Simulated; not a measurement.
# In2As2 at 6 levels of theory: results, times and hardware

In2As2 has 4 atoms, and is taken here as neutral and with spin multiplicity 5, which need not be its ground state. A run at the MP2/def2-TZVP level (196 basis functions) finished in 14 s, on 4 threads of an Arm Neoverse V1, building on an earlier run. Every run below took under a minute.

Neighbour distances: In–As 2.85 Å, As–As 2.43 Å. Single points, run with an electronic-structure code. Settings: def2-TZVP (196 functions); unrestricted; no search from other starts; core potential; started from an earlier run. Each one ran with 4 threads of an Arm Neoverse V1.
- PBE-D4: 4.3 s; energy −4851.37911 hartree
- r²SCAN-D4: 11 s; energy −4852.15001 hartree
- HF: 12 s; energy −4846.83479 hartree
- PBE0-D4: 10 s; energy −4851.48699 hartree
- ωB97M-V: 48 s; energy −4851.65179 hartree
- MP2 (26 frozen orbitals): 14 s; energy −4847.85244 hartree, correlation energy −1.01765 hartree

No ratio to PBE-D4 is drawn for the higher levels, because of a start from an earlier run.

The MP2 run was launched with `dft run in.yaml --threads 4 --pin off --events-out ev --progress --plain --max-ram 4787MiB`.

Times are wall-clock times, each measured once on a host shared with other jobs, which makes it rough. The times of the program are those of a development build of December 2026. The results hold for the settings shown, and need not be converged.
